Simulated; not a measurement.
# C3H5BrGeN2: results and run times by method

C3H5BrGeN2 (SMILES [GeH3][n]1cnc(Br)c1) has 12 atoms, and is taken here as neutral and with spin multiplicity 1. A run at the CCSD(T)/def2-SVP level (159 basis functions) needed 2.6 min, on 2 threads of an Intel Xeon at 2.5 GHz (Skylake/Cascade Lake). Every run below took under five minutes.

Neighbour distances include: C–Br 1.88 Å, Ge–N 1.88 Å, C–N 1.32 to 1.38 Å, C–C 1.38 Å. Single points, computed with an electronic-structure code. Hardware for each run: 2 threads of an Intel Xeon at 2.5 GHz (Skylake/Cascade Lake).

| Method | Basis | Energy (hartree) | Correlation energy (hartree) | Wall time | Notes |
| --- | --- | --- | --- | --- | --- |
| MP2 | def2-TZVPP (321 functions) | −4874.67694 | −1.41139 | 43 s | 23 frozen orbitals |
| CCSD(T) | def2-SVP (159 functions) | −4873.67968 | −1.24775 | 2.6 min | 23 frozen orbitals |

No cost ratio is given, since the runs differ in settings.

Another geometry was used too. Neighbour distances include: C–Br 1.87 Å, Ge–N 1.85 Å, C–N 1.30 to 1.37 Å, C–C 1.36 Å. Single point, computed with an electronic-structure code. Settings: def2-SVP (159 functions); no search from other starts. r²SCAN-D4 took 6.0 s on 2 threads of an Intel Xeon at 2.5 GHz (Skylake/Cascade Lake). Result: energy −4877.10350 hartree, HOMO–LUMO gap 5.05 eV.

The CCSD(T)/def2-SVP run was launched with `dft run input.yaml --threads 2 --pin off --max-ram 5220MiB --events-out events.jsonl --progress --plain --runs-dir runs`.

Times are wall-clock times, each measured once on a shared host, where other jobs can slow it. The times of the program are those of a development build of December 2026. Unless noted, its times include a search for a lower state from other starts. Results belong to these settings; their convergence is not shown here.
